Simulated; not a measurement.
# What RPBE and LC-ωPBE cost for CH5AlOS

CH5AlOS has 9 atoms, and is taken here with a charge of −1 and with spin multiplicity 2. A run at the LC-ωPBE/def2-TZVPD level (211 basis functions) finished in 25 s, on 2 threads of an AMD EPYC 7R43 (Zen 3). Every run below took under a minute.

Neighbour distances include: Al–S 2.54 Å, C–S 1.89 Å, Al–O 1.77 Å, C–O 1.36 Å. Single points, computed with an electronic-structure code. Settings: unrestricted. Each one ran with 2 threads of an AMD EPYC 7R43 (Zen 3).

| Method | Basis | Energy (hartree) | Wall time |
| --- | --- | --- | --- |
| RPBE-D3(BJ)-ATM | def2-mTZVPP (117 functions) | −756.98148 | 6.5 s |
| LC-ωPBE | def2-TZVPD (211 functions) | −756.76635 | 25 s |

No ratio is drawn from the two times, since the runs differ in settings.

The LC-ωPBE/def2-TZVPD run was launched with `dft run in.yaml --threads 2 --pin off --events-out ev --progress --plain --max-ram 4352MiB`.

Each time is the wall time of a single run on a host shared with other jobs, which makes it rough. The program was a development build of December 2026, and later builds may differ in speed. Unless noted, its times include a search for a lower state from other starts. The results hold for the settings shown, and need not be converged.
